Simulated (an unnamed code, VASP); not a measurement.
# The cost of calculations on LaB2N3

The system is a crystal of composition LaB2N3. A relaxation of cell and atoms at the r²SCAN+rVV10 level (6 atoms, 6×6×10 k mesh) finished in 11 s in the unnamed code, on 2 threads of an AMD EPYC 9R45 (Zen 5).

Starting cell: 6 atoms, space group P6/mmm, edges of 4.875, 4.875 and 2.567 Å, angles of 90°, 90° and 120°, 8.81 Å³ per atom. Relaxation of cell and atoms, run with the unnamed code. Settings: plane waves to 500 eV with PAW; a 6×6×10 k mesh; no spin polarisation. r²SCAN+rVV10 took 11 s on 2 threads of an AMD EPYC 9R45 (Zen 5). Result: relaxed volume 9.02 Å³/atom, no gap.

The cell is the same as at the start above. Single point with forces, stress and fields on a grid, run with VASP 6.6.1. Settings: plane waves to 600 eV with PAW (B, La, N); a 6×6×8 k mesh; no spin polarisation; PBEsol with 1 MPI rank on an AMD EPYC (Zen 4). Result: no gap, pressure −0.2 GPa.

The r²SCAN+rVV10 run was launched with `dft run input.yaml --threads 2 --pin off --max-ram 2211MiB --backend cpu --events-out ev --progress --plain --runs-dir out`.

Times are wall-clock times, each measured once on a host shared with other jobs, which makes it rough. The unnamed code was a development build of December 2026, and later builds may differ in speed. Results belong to these settings; their convergence is not shown here.
